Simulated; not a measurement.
CH3ClFSTa at 11 levels of theory: results, times and hardware

CH3ClFSTa (SMILES [CH3][Ta]([F])(=[S])[Cl]) has 8 atoms, and is taken here as neutral and with spin multiplicity 1. A run at the CCSD(T)/def2-TZVPP level (244 basis functions) finished in 99 s, on 4 threads of an AMD EPYC 9R45 (Zen 5).

Neighbour distances include: Ta–Cl 2.28 Å, Ta–S 2.15 Å, Ta–F 1.86 Å, Ta–C 2.12 Å. Single points, run with an electronic-structure code. Settings: core potential. Each run used 4 threads of an AMD EPYC 9R45 (Zen 5).

Method        Basis                       Energy (hartree)  Correlation energy (hartree)  HOMO–LUMO gap (eV)  Dipole (D)  Wall time  Notes
LDA           def2-TZVPP (244 functions)  −1051.50362       –                             3.52                –           0.90 s
BLYP-D4       def2-TZVPP (244 functions)  −1055.44494       –                             3.54                –           1.4 s
B97M-V        def2-TZVPP (244 functions)  −1055.22549       –                             4.06                –           4.8 s
r²SCAN-D4     def2-TZVPP (244 functions)  −1055.38898       –                             3.99                2.47        3.0 s      also forces
CAM-B3LYP-D4  def2-TZVPP (244 functions)  −1055.40255       –                             7.90                –           2.4 s
HSE06-D4      def2-TZVPP (244 functions)  −1055.00710       –                             4.78                –           2.4 s
PBE0-D4       def2-TZVPP (244 functions)  −1055.02956       –                             5.56                –           2.1 s
PBE-QIDH      def2-TZVPP (244 functions)  −1054.74792       –                             –                   –           3.7 s      12 frozen orbitals
MP2           def2-QZVPP (425 functions)  −1054.11914       −1.32125                      –                   –           9.5 s      12 frozen orbitals
RPA@PBE       def2-TZVPP (244 functions)  −1054.52600       −1.84159                      –                   –           3.0 s      12 frozen orbitals
CCSD(T)       def2-TZVPP (244 functions)  −1054.03998       −1.27322                      –                   –           99 s       12 frozen orbitals

With matching settings and hardware, PBE-QIDH/def2-TZVPP took about 2.5 times as long as BLYP-D4/def2-TZVPP, RPA@PBE/def2-TZVPP about 2.1 times and CCSD(T)/def2-TZVPP about 68 times. No ratio to BLYP-D4/def2-TZVPP is drawn for r²SCAN-D4/def2-TZVPP or MP2/def2-QZVPP, since the runs differ in settings.

The CCSD(T)/def2-TZVPP run was launched with:
    dft run in.yaml --threads 4 --pin off --events-out ev --progress --plain --max-ram 10444MiB

Times are wall-clock times, each measured once on a shared host, where other jobs can slow it. The times of the program are those of a development build of December 2026. Unless noted, its times include a search for a lower state from other starts. The results hold for the settings shown, and need not be converged.
